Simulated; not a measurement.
# How long does HSE06 take for SrAl31O47?

The system is a supercell of composition SrAl31O47 with a charge of −1 per cell. A run at the HSE06 level (79 atoms, 1×1×1 k mesh) finished in 7.3 s, on one NVIDIA H100 GPU and 4 threads of an AMD EPYC 7R13 (Zen 3), building on an earlier run. Every run below took under ten seconds.

Cell: 79 atoms, edges of 10.361 Å, angles of 55.3°, 8.87 Å³ per atom. Single points with forces, computed with an electronic-structure code. Settings: no spin polarisation. Each one ran with one NVIDIA H100 GPU and 4 threads of an AMD EPYC 7R13 (Zen 3).

| Method | Basis | k mesh | Gap (eV) | Largest force (eV/Å) | Wall time | Notes |
| --- | --- | --- | --- | --- | --- | --- |
| PBE | PAW (an earlier set), 420 eV | 2×2×2 shifted | 2.92 | 0.178 | 4.7 s | started from an earlier run; also populations and analysis of states |
| r²SCAN | PAW (an earlier set), 500 eV | 1×1×1 | 3.50 | 0.202 | 2.5 s |  |
| HSE06 | PAW (an earlier set), 420 eV | 1×1×1 | 4.11 | 0.198 | 7.3 s | started from an earlier run; also populations and analysis of states |

No ratio to PBE is drawn for r²SCAN or HSE06, since the runs differ in settings.

Each time is the wall time of a single run on a shared host, where other jobs can slow it. Other jobs may have used the GPU too. The program was a development build of December 2026, and later builds may differ in speed. Gaps lie between the cell's highest filled and lowest empty level on the k mesh. The 1×1×1 mesh is coarse, and a denser one would cost more. Results belong to these settings; their convergence is not shown here.
